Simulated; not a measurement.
# What r²SCAN and CCSD(T) cost for C5H3ClN2O

C5H3ClN2O (SMILES O=Cc1cc(Cl)ncn1) has 12 atoms, and is taken here as neutral and with spin multiplicity 1. A run at the CCSD(T)/def2-SVP level (145 basis functions) needed 4.9 min, on 2 threads of an AMD EPYC (Zen 3).

Neighbour distances include: C–Cl 1.74 Å, C–O 1.21 Å, C–N 1.32 to 1.34 Å, C–C 1.40 to 1.50 Å. Single points, run with an electronic-structure code. Each run used 2 threads of an AMD EPYC (Zen 3).
- MP2 (def2-TZVPP, 332 functions; 13 frozen orbitals): 82 s; energy −836.05600 hartree, correlation energy −1.57181 hartree
- CCSD(T) (def2-SVP, 145 functions; 13 frozen orbitals): 4.9 min; energy −835.24867 hartree, correlation energy −1.35308 hartree

No ratio is drawn from the two times, since the runs differ in settings.

Another geometry was used too. Neighbour distances include: C–Cl 1.71 Å, C–O 1.20 Å, C–N 1.31 to 1.33 Å, C–C 1.39 to 1.49 Å. Single point, run with an electronic-structure code. Settings: def2-SVP (145 functions); no search from other starts. r²SCAN-D4 took 15 s on 2 threads of an AMD EPYC (Zen 3). Result: energy −836.59200 hartree, HOMO–LUMO gap 3.00 eV.

The CCSD(T)/def2-SVP run was launched with `dft run input.yaml --threads 2 --pin off --max-ram 5220MiB --events-out events.jsonl --progress --plain --runs-dir runs`.

Times are wall-clock times, each measured once on a shared host, where other jobs can slow it. The program was a development build of December 2026, and later builds may differ in speed. Unless noted, its times include a search for a lower state from other starts. The results hold for the settings shown, and need not be converged.
